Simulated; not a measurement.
How long does MP2 take for C6H5Cl3OTi?

C6H5Cl3OTi has 16 atoms, and is taken here as neutral and with spin multiplicity 1. A run at the MP2/def2-SVP level (208 basis functions) needed 6.0 s, on 4 threads of an Arm Neoverse V2, building on an earlier run.

Neighbour distances include: Ti–Cl 2.20 to 2.21 Å, Ti–C 2.34 to 2.38 Å, C–O 1.21 Å, C–C 1.41 to 1.48 Å. Single points, run with an electronic-structure code. Settings: no search from other starts. Hardware for each run: 4 threads of an Arm Neoverse V2.

Method     Basis                      Energy (hartree)  Correlation energy (hartree)  HOMO–LUMO gap (eV)  Dipole (D)  Wall time  Notes
PBE-D4     def2-TZVP (403 functions)  −2536.20297       –                             2.21                –           9.0 s      started from an earlier run
B97M-V     def2-TZVP (403 functions)  −2536.75851       –                             2.78                –           44 s       started from an earlier run
r²SCAN-D4  def2-TZVP (403 functions)  −2537.05769       –                             2.56                4.53        20 s       started from an earlier run; also forces
HF         6-31G (139 functions)      −2531.76589       –                             10.90               –           2.4 s
B3LYP-D4   6-31G (139 functions)      −2537.00543       –                             4.08                –           4.8 s
PBE0-D4    def2-TZVP (403 functions)  −2536.32638       –                             4.74                –           20 s       started from an earlier run
B2PLYP     def2-TZVP (403 functions)  −2536.50547       –                             –                   –           35 s       27 frozen orbitals; started from an earlier run
MP2        def2-SVP (208 functions)   −2533.00831       −1.71956                      –                   –           6.0 s      27 frozen orbitals; started from an earlier run

On like hardware and at like settings, B3LYP-D4/6-31G took about 2.0 times as long as HF/6-31G. No ratio to HF/6-31G is drawn for PBE0-D4/def2-TZVP, B2PLYP/def2-TZVP or MP2/def2-SVP, since the runs differ in settings.

The MP2/def2-SVP run was launched with:
    dft run in.yaml --threads 4 --pin off --events-out ev --progress --plain --max-ram 6963MiB

Times are wall-clock times, each measured once on a host shared with other jobs, which makes it rough. The program was a development build of December 2026, and later builds may differ in speed. Results belong to these settings; their convergence is not shown here.
